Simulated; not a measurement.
# The cost of calculations on CH3Se

CH3Se has 5 atoms, and is taken here with a charge of +1 and with spin multiplicity 1. A run at the CCSD(T)/def2-TZVPP level (121 basis functions) finished in 7.0 s, on 2 threads of an Intel Xeon Platinum 8488C (Sapphire Rapids). Every run below took under ten seconds.

Neighbour distances: C–Se 1.81 Å, Se–H 1.87 Å, C–H 1.09 to 1.22 Å. Single points, computed with an electronic-structure code. Settings: def2-TZVPP (121 functions). Each one ran with 2 threads of an Intel Xeon Platinum 8488C (Sapphire Rapids).
- PBE-D4: 0.80 s; energy −2440.66240 hartree
- r²SCAN-D4: 1.3 s; energy −2441.03283 hartree
- B3LYP-D4: 0.95 s; energy −2441.11720 hartree
- PBE0-D4: 0.90 s; energy −2440.74116 hartree, HOMO–LUMO gap 2.39 eV
- ωB97M-V: 2.5 s; energy −2440.91615 hartree
- CCSD(T) (10 frozen orbitals): 7.0 s; energy −2439.55436 hartree, correlation energy −0.46057 hartree

At the same numerical settings on the same kind of machine, ωB97M-V took about 1.9 times as long as r²SCAN-D4, and CCSD(T) about 5.4 times. No ratio to r²SCAN-D4 is drawn for B3LYP-D4 or PBE0-D4, because of a very short run.

The CCSD(T) run was launched with `dft run in.yaml --threads 2 --pin off --events-out ev --progress --plain --max-ram 4352MiB`.

Times are wall-clock times, each measured once on a host shared with other jobs, which makes it rough. The times of the program are those of a development build of December 2026. Unless noted, its times include a search for a lower state from other starts. The results hold for the settings shown, and need not be converged.
